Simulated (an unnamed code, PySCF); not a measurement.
# C6H4O2S: results and run times by method

C6H4O2S (SMILES O=Cc1coccc1=S) has 13 atoms, and is taken here as neutral and with spin multiplicity 1. A run at the CCSD(T)/def2-SVP level (150 basis functions) needed 57 s in the unnamed code, on 4 threads of an Arm Neoverse V1.

Neighbour distances: C–S 1.66 Å, C–O 1.21 to 1.36 Å, C–C 1.35 to 1.49 Å, C–H 1.09 to 1.11 Å. Single points, computed with the unnamed code. Hardware for each run: 4 threads of an Arm Neoverse V1.
- MP2 (def2-TZVPP, 346 functions; 13 frozen orbitals): 16 s; energy −778.44978 hartree, correlation energy −1.54917 hartree
- CCSD(T) (def2-SVP, 150 functions; 13 frozen orbitals): 57 s; energy −777.67583 hartree, correlation energy −1.34778 hartree

No ratio is drawn from the two times, since the runs differ in settings.

Another geometry was used too. Neighbour distances: C–S 1.65 Å, C–O 1.20 to 1.35 Å, C–C 1.34 to 1.47 Å, C–H 1.08 to 1.10 Å. TDDFT calculation with polarisability, run with PySCF 2.14.0 (with in-house routines). Settings: def2-SVPD (225 functions); density fitting; PBE0 (6 singlets and 2 triplets). Result: lowest singlet excitation 2.38 eV, HOMO–LUMO gap 3.87 eV.

Neighbour distances: C–S 1.65 Å, C–O 1.20 to 1.35 Å, C–C 1.34 to 1.47 Å, C–H 1.08 to 1.10 Å. Single point, computed with the unnamed code. Settings: def2-SVP (150 functions); no search from other starts. r²SCAN-D4 took 2.6 s on 4 threads of an Arm Neoverse V1. Result: energy −779.00439 hartree.

The CCSD(T)/def2-SVP run was launched with `dft run input.yaml --threads 4 --pin off --max-ram 7830MiB --events-out events.jsonl --progress --plain --runs-dir runs`.

Times are wall-clock times, each measured once on a host shared with other jobs, which makes it rough. The unnamed code was a development build of December 2026, and later builds may differ in speed. Unless noted, its times include a search for a lower state from other starts. The results hold for the settings shown, and need not be converged.
